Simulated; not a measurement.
# How long does r²SCANh take for Ba8Sn8HO23?

The system is a supercell of composition Ba8Sn8HO23 with a charge of +1 per cell. A run at the r²SCANh level (40 atoms, 1×1×1 shifted k mesh) finished in 60 s, on 8 threads of an Arm Neoverse V2.

Cell: 40 atoms, edges of 8.352 Å, angles of 90°, 14.57 Å³ per atom. Single points with forces, computed with an electronic-structure code. Settings: a 1×1×1 shifted k mesh; no spin polarisation. Each run used 8 threads of an Arm Neoverse V2.

| Method | Basis | Gap (eV) | Largest force (eV/Å) | Wall time | Notes |
| --- | --- | --- | --- | --- | --- |
| PBE | PAW (an earlier set), 420 eV | 2.15 | 0.010 | 1.8 s | started from an earlier run; also populations and analysis of states |
| r²SCANh | PAW (an earlier set), 500 eV | 3.60 | 0.281 | 60 s |  |

No cost ratio is given, since the runs differ in settings.

The r²SCANh run was launched with `dft run input.yaml --threads 8 --pin off --max-ram 18841MiB --backend cpu --events-out ev --progress --plain --runs-dir out`.

Each time is the wall time of a single run on a shared host, where other jobs can slow it. The program was a development build of December 2026, and later builds may differ in speed. Gaps lie between the cell's highest filled and lowest empty level on the k mesh. The 1×1×1 mesh is coarse, and a denser one would cost more. Results belong to these settings; their convergence is not shown here.
